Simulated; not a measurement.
# What HF and r²SCAN cost for GaNH3O

GaNH3O (SMILES [NH3+][Ga+][O-]) has 6 atoms, and is taken here with a charge of +1 and with spin multiplicity 1. A run at the r²SCAN-D4/def2-SVP level (75 basis functions) took 1.9 s, on 1 thread of an Intel Xeon Platinum 8259CL (Cascade Lake). Every run below took under ten seconds.

Neighbour distances: Ga–O 1.63 Å, Ga–N 2.10 Å, N–H 1.03 Å. Single points, computed with an electronic-structure code. Each run used 1 thread of an Intel Xeon Platinum 8259CL (Cascade Lake).
- r²SCAN-D4 (def2-SVP, 75 functions; no search from other starts): 1.9 s; energy −2055.90404 hartree, HOMO–LUMO gap 2.80 eV
- HF (STO-3G, 31 functions): 0.34 s; energy −2030.02090 hartree

No ratio is drawn from the two times, since the runs differ in settings.

The r²SCAN-D4/def2-SVP run was launched with `dft run input.yaml --threads 1 --pin off --max-ram 2610MiB --events-out events.jsonl --progress --plain --runs-dir runs`.

Each time is the wall time of a single run on a host shared with other jobs, which makes it rough. The program was a development build of December 2026, and later builds may differ in speed. Unless noted, its times include a search for a lower state from other starts. Results belong to these settings; their convergence is not shown here.
